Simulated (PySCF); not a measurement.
# The cost of calculations on GeNH2F2

GeNH2F2 (SMILES [NH2][Ge]([F])[F]) has 6 atoms, and is taken here as neutral and with spin multiplicity 2. A run at the CCSD(T)/pc-1 level (79 basis functions) needed 1.8 min in PySCF, on 1 thread of an Intel Xeon Platinum 8375C (Ice Lake).

Neighbour distances: Ge–F 1.74 Å, Ge–N 1.84 Å, N–H 1.01 Å. The geometry need not be a minimum. Single points, run with PySCF 2.14.0. Settings: unrestricted.

| Method | Basis | Energy (hartree) | Correlation energy (hartree) | Dipole (D) | Wall time | Hardware | Notes |
| --- | --- | --- | --- | --- | --- | --- | --- |
| APF | pcseg-0 (53 functions) | −2329.06813 | – | 4.29 | 8.1 s | 1 thread, Intel Xeon Platinum 8375C (Ice Lake) | density fitting with def2-universal-jkfit |
| MP2 | ANO-RCC-VTZP (161 functions) | −2353.19492 | −1.20923 | – | 6.9 min | 1 thread, Arm Neoverse V2 | 12 frozen orbitals; sfX2C |
| CCSD(T) | pc-1 (79 functions) | −2330.38918 | −0.66082 | – | 1.8 min | 1 thread, Intel Xeon Platinum 8375C (Ice Lake) | 12 frozen orbitals |

No ratio to APF/pcseg-0 is drawn for MP2/ANO-RCC-VTZP or CCSD(T)/pc-1, since the runs differ in hardware or settings.

The CCSD(T)/pc-1 run was launched with `OMP_NUM_THREADS=1 python input.py`.

Times are wall-clock times, each measured once on a host shared with other jobs, which makes it rough. The results hold for the settings shown, and need not be converged.
